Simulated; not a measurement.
CH2O2Se at 11 levels of theory: results, times and hardware

CH2O2Se (SMILES O=C(O)[SeH]) has 6 atoms, and is taken here as neutral and with spin multiplicity 3, which need not be its ground state. A run at the CCSD(T)/cc-pVDZ level (79 basis functions) finished in 89 s, on 1 thread of an Arm Neoverse V1. Every run below took under five minutes.

Neighbour distances: C–Se 1.92 Å, C–O 1.19 to 1.34 Å, Se–H 1.47 Å, O–H 0.97 Å. Single points, computed with an electronic-structure code. Settings: cc-pVDZ (79 functions); unrestricted. Each one ran with 1 thread of an Arm Neoverse V1.

Method   Energy (hartree)  Correlation energy (hartree)  Wall time  Notes
PBE      −2590.56445       –                             25 s
SVWN5    −2586.29036       –                             17 s
r²SCAN   −2591.01860       –                             49 s
HF       −2588.41721       –                             20 s
B3LYP    −2591.15106       –                             24 s
PBE0     −2590.63587       –                             19 s
ωB97M-V  −2590.92631       –                             2.0 min
B2PLYP   −2590.52855       –                             47 s       12 frozen orbitals
MP2      −2589.03031       −0.61311                      19 s       12 frozen orbitals
RPA@PBE  −2589.31738       −0.95082                      42 s       12 frozen orbitals
CCSD(T)  −2589.07416       −0.65695                      89 s       12 frozen orbitals

No ratio to PBE is drawn for the higher levels, because of different settings or searches for a lower state. MP2 gives 93 % of the correlation energy of CCSD(T).

The CCSD(T) run was launched with:
    dft run job.yaml --threads 1 --pin off --max-ram 2610MiB --events-out events.jsonl --progress --plain --runs-dir runs

Times are wall-clock times, each measured once on a host shared with other jobs, which makes it rough. The program was a development build of December 2026, and later builds may differ in speed. Unless noted, its times include a search for a lower state from other starts. Results belong to these settings; their convergence is not shown here.
